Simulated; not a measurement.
# How long does HSE06 take for B31P33?

The system is a supercell of composition B31P33 with a charge of +3 per cell. A run at the HSE06 level (64 atoms, 1×1×1 shifted k mesh) took 3.9 min, on 7 threads of an Arm Neoverse V2.

Cell: 64 atoms, edges of 9.040 Å, angles of 90°, 11.54 Å³ per atom. Single point with forces, populations and analysis of states, run with an electronic-structure code. Settings: plane waves to 420 eV with PAW; a 1×1×1 shifted k mesh; spin-polarised; symmetry off. HSE06 took 3.9 min on 7 threads of an Arm Neoverse V2. Result: largest force 0.177 eV/Å.

At one k point in this cell, the results of HSE06 may be off.

Starting cell: 64 atoms, edges of 9.040 Å, angles of 90°, 11.54 Å³ per atom. Its atoms' positions may differ from those above. Relaxation of the atoms, computed with an electronic-structure code. Further output: populations. Settings: plane waves to 420 eV with PAW; a 1×1×1 shifted k mesh; spin-polarised; symmetry off. PBEsol took 49 s on 7 threads of an Arm Neoverse V2. Result: gap 0.05 eV, net moment 0.85 μB.

The HSE06 run was launched with `dft run in.yaml --threads 7 --pin off --max-ram 13300MiB --runs-dir r --events-out ev --progress --plain`.

Each time is the wall time of a single run on a shared host, where other jobs can slow it. The times of the program are those of a development build of December 2026. With spin, its times can include a search for a lower state. Gaps lie between the cell's highest filled and lowest empty level on the k mesh. Results belong to these settings; their convergence is not shown here.
